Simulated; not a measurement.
# Al2H2: results and run times by method

Al2H2 has 4 atoms, and is taken here with a charge of +1 and with spin multiplicity 2. A run at the PBE0-D4/def2-TZVP level (86 basis functions) finished in 0.95 s, on 4 threads of an Arm Neoverse V1. Every run below took under ten seconds.

Neighbour distances: Al–Al 2.47 Å, Al–H 1.84 Å. Single points, run with an electronic-structure code. Settings: def2-TZVP (86 functions); unrestricted. Each one ran with 4 threads of an Arm Neoverse V1.

| Method | Energy (hartree) | Wall time | Notes |
| --- | --- | --- | --- |
| PBE-D4 | −485.45124 | 0.70 s | no search from other starts; started from an earlier run |
| r²SCAN-D4 | −485.65971 | 3.1 s | no search from other starts; started from an earlier run |
| PBE0-D4 | −485.48873 | 0.95 s |  |

No ratio to PBE-D4 is drawn for r²SCAN-D4 or PBE0-D4, because of different settings or a start from an earlier run.

The PBE0-D4 run was launched with `dft run in.yaml --threads 4 --pin off --events-out ev --progress --plain --max-ram 3916MiB`.

Times are wall-clock times, each measured once on a shared host, where other jobs can slow it. The program was a development build of December 2026, and later builds may differ in speed. Unless noted, its times include a search for a lower state from other starts. The results hold for the settings shown, and need not be converged.
